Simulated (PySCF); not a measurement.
# How long does G₀W₀@PBE0 take for GeH2Cl2?

The system is GeH2Cl2 in a periodic box. A run at the G₀W₀@PBE0 level (5 atoms, 1×1×1 k mesh) needed 67 s in PySCF, on 2 threads of an Arm Neoverse V1, building on an earlier run. Every run below took under five minutes.

Cell: 5 atoms, edges of 13.000, 12.000 and 12.000 Å, angles of 90°. Single points, run with PySCF 2.14.0. Settings: Gaussian basis pob-tzvp-rev2 (all-electron); a 1×1×1 k mesh; no spin polarisation; integrals read from an earlier run. Hardware for each run: 2 threads of an Arm Neoverse V1.

| Method | Gap (eV) | Correlation energy (eV/atom) | Wall time | Notes |
| --- | --- | --- | --- | --- |
| RPA@PBE | – | −4.037 | 51 s | 19 frozen bands; time includes a second solve with a finite-size correction |
| G₀W₀@PBE0 | 13.27 | – | 67 s | 19 frozen bands |

No cost ratio is given, because of a start from an earlier run. The 13.27 eV of G₀W₀@PBE0 is a quasiparticle gap; its starting point has 8.66 eV.

The G₀W₀@PBE0 run was launched with `OMP_NUM_THREADS=2 python -u run.py > log`.

Times are wall-clock times, each measured once on a host shared with other jobs, which makes it rough. Gaps lie between the cell's highest filled and lowest empty level on the k mesh. The results hold for the settings shown, and need not be converged.
